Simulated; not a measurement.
# What ωB97X and LC-ωPBE cost for C9H20

C9H20 has 29 atoms, and is taken here with a charge of −1 and with spin multiplicity 2. A run at the LC-ωPBE/x2c-TZVPPall level (559 basis functions) finished in 16 s, on one NVIDIA H100 GPU and 4 threads of an AMD EPYC 7R13 (Zen 3). Every run below took under a minute.

Neighbour distances: C–C 1.52 to 1.54 Å, C–H 1.09 to 1.10 Å. Single point, run with an electronic-structure code. Settings: 6-31G* (166 functions); unrestricted. ωB97X took 25 s on 4 threads of an AMD EPYC 7R13 (Zen 3). Result: energy −354.76941 hartree.

Another geometry was used too. Neighbour distances: C–C 1.45 to 1.61 Å, C–H 0.99 to 1.22 Å. The geometry need not be a minimum. Single point with forces, computed with an electronic-structure code. Settings: x2c-TZVPPall (559 functions); unrestricted. LC-ωPBE took 16 s on one NVIDIA H100 GPU and 4 threads of an AMD EPYC 7R13 (Zen 3). Result: energy −354.91144 hartree.

The LC-ωPBE/x2c-TZVPPall run was launched with `dft run in.yaml --threads 4 --pin off --events-out ev --progress --plain --max-ram 66560MiB --backend cuda --devices 0, --max-vram 37GiB`.

Each time is the wall time of a single run on a shared host, where other jobs can slow it. Other jobs may have used the GPU too. The times of the program are those of a development build of December 2026. Unless noted, its times include a search for a lower state from other starts. The results hold for the settings shown, and need not be converged.
